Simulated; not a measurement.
# The cost of calculations on CrCl4

The system is a crystal of composition CrCl4. A run at the r²SCAN level (5 atoms, 6×6×6 k mesh) needed 97 s, on 1 thread of an Arm Neoverse V2. Every run below took under five minutes.

Cell: 5 atoms, space group P-43m, edges of 6.034 Å, angles of 90°, 43.94 Å³ per atom. Single points with populations, computed with an electronic-structure code. Settings: a 6×6×6 k mesh; spin-polarised. Each run used 1 thread of an Arm Neoverse V2.
- PBE (plane waves to 420 eV with PAW; started from an earlier run; also analysis of states): 52 s; gap 1.14 eV, net moment 2.00 μB
- r²SCAN (plane waves to 500 eV with PAW; also forces and stress): 97 s; gap 1.68 eV, pressure −0.5 GPa, largest force 0.131 eV/Å, net moment 2.00 μB

No ratio is drawn from the two times, since the runs differ in settings.

The r²SCAN run was launched with `dft run input.yaml --threads 1 --pin off --max-ram 2560MiB --backend cpu --events-out ev --progress --plain --runs-dir out`.

Times are wall-clock times, each measured once on a shared host, where other jobs can slow it. The times of the program are those of a development build of December 2026. With spin, its times can include a search for a lower state. Gaps are read on the k mesh, which can miss the band edges. Some runs may not have reached the lowest state. Results belong to these settings; their convergence is not shown here.
